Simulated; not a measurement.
# CH2Cl2FGe: results and run times by method

CH2Cl2FGe has 7 atoms, and is taken here with a charge of +1 and with spin multiplicity 1. A run at the r²SCAN-D4/def2-SVP level (106 basis functions) needed 0.98 s, on 2 threads of an Intel Xeon 6975P-C (Granite Rapids). Every run below took under ten seconds.

Neighbour distances: Ge–Cl 2.06 to 2.65 Å, C–Cl 1.78 Å, C–F 1.37 Å, C–H 1.09 Å. Single points, run with an electronic-structure code. Hardware for each run: 2 threads of an Intel Xeon 6975P-C (Granite Rapids).

| Method | Basis | Energy (hartree) | HOMO–LUMO gap (eV) | Wall time | Notes |
| --- | --- | --- | --- | --- | --- |
| r²SCAN-D4 | def2-SVP (106 functions) | −3135.51882 | 4.28 | 0.98 s | no search from other starts |
| HF | STO-3G (48 functions) | −3097.34610 | – | 0.20 s |  |

No ratio is drawn from the two times, since the runs differ in settings.

The r²SCAN-D4/def2-SVP run was launched with `dft run input.yaml --threads 2 --pin off --max-ram 4350MiB --events-out events.jsonl --progress --plain --runs-dir runs`.

Each time is the wall time of a single run on a shared host, where other jobs can slow it. The times of the program are those of a development build of December 2026. Unless noted, its times include a search for a lower state from other starts. Results belong to these settings; their convergence is not shown here.
